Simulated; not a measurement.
What HF and r²SCAN cost for C4H4Cl2Si

C4H4Cl2Si (SMILES ClC1=C[SiH2]C=C1Cl) has 11 atoms, and is taken here as neutral and with spin multiplicity 1. A run at the r²SCAN-D4/def2-SVP level (130 basis functions) finished in 3.0 s, on 2 threads of an Arm Neoverse V1. Every run below took under ten seconds.

Neighbour distances include: C–Cl 1.72 Å, Si–C 1.88 Å, C–C 1.34 to 1.47 Å, Si–H 1.46 Å. Single points, run with an electronic-structure code. Each one ran with 2 threads of an Arm Neoverse V1.

Method     Basis                     Energy (hartree)  HOMO–LUMO gap (eV)  Wall time  Notes
r²SCAN-D4  def2-SVP (130 functions)  −1364.01978       3.39                3.0 s      no search from other starts
HF         STO-3G (51 functions)     −1346.66800       –                   0.30 s

No cost ratio is given, since the runs differ in settings.

The r²SCAN-D4/def2-SVP run was launched with:
    dft run input.yaml --threads 2 --pin off --max-ram 5220MiB --events-out events.jsonl --progress --plain --runs-dir runs

Times are wall-clock times, each measured once on a shared host, where other jobs can slow it. The times of the program are those of a development build of December 2026. Unless noted, its times include a search for a lower state from other starts. The results hold for the settings shown, and need not be converged.
